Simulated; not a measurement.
# Timings for CaF2: PBE, CCSD(T) and more

CaF2 has 3 atoms, and is taken here with a charge of −1 and with spin multiplicity 4, which need not be its ground state. A run at the CCSD(T)/def2-TZVPPD level (116 basis functions) took 10 s, on 4 threads of an Arm Neoverse V2, building on an earlier run.

Neighbour distances: Ca–F 2.19 Å. Single points, run with an electronic-structure code. Settings: unrestricted; no search from other starts. Each run used 4 threads of an Arm Neoverse V2.

| Method | Basis | Energy (hartree) | Correlation energy (hartree) | Wall time | Notes |
| --- | --- | --- | --- | --- | --- |
| PBE-D4 | def2-TZVPD (116 functions) | −876.94195 | – | 1.8 s | started from an earlier run |
| r²SCAN-D4 | def2-TZVPD (116 functions) | −877.22858 | – | 5.5 s | started from an earlier run |
| HF | STO-3G (23 functions) | −865.72703 | – | 0.10 s |  |
| B3LYP-D4 | def2-TZVPD (116 functions) | −877.36301 | – | 2.5 s | started from an earlier run |
| CAM-B3LYP-D4 | def2-TZVPD (116 functions) | −877.32380 | – | 3.0 s | started from an earlier run |
| r²SCAN0-D4 | def2-TZVPD (116 functions) | −877.19001 | – | 5.5 s | started from an earlier run |
| B2PLYP | def2-TZVPD (116 functions) | −877.07850 | – | 2.0 s | 7 frozen orbitals; started from an earlier run |
| MP2 | def2-TZVPD (116 functions) | −876.38187 | −0.68239 | 1.3 s | 7 frozen orbitals; started from an earlier run |
| RPA@PBE | def2-TZVPD (116 functions) | −876.76012 | −1.11472 | 1.6 s | 7 frozen orbitals; started from an earlier run |
| CCSD(T) | def2-TZVPPD (116 functions) | −876.43934 | −0.73986 | 10 s | 7 frozen orbitals; started from an earlier run |

No ratio to PBE-D4/def2-TZVPD is drawn for the higher levels, because of different settings or a start from an earlier run. The highest filled level lies above zero in at least one run, where the extra charge is then held only by the finite basis. The T1 diagnostic reaches 0.047, so coupled cluster is less dependable here than usual.

The CCSD(T)/def2-TZVPPD run was launched with `dft run in.yaml --threads 4 --pin off --events-out ev --progress --plain --max-ram 3916MiB`.

Times are wall-clock times, each measured once on a shared host, where other jobs can slow it. The program was a development build of December 2026, and later builds may differ in speed. The results hold for the settings shown, and need not be converged.
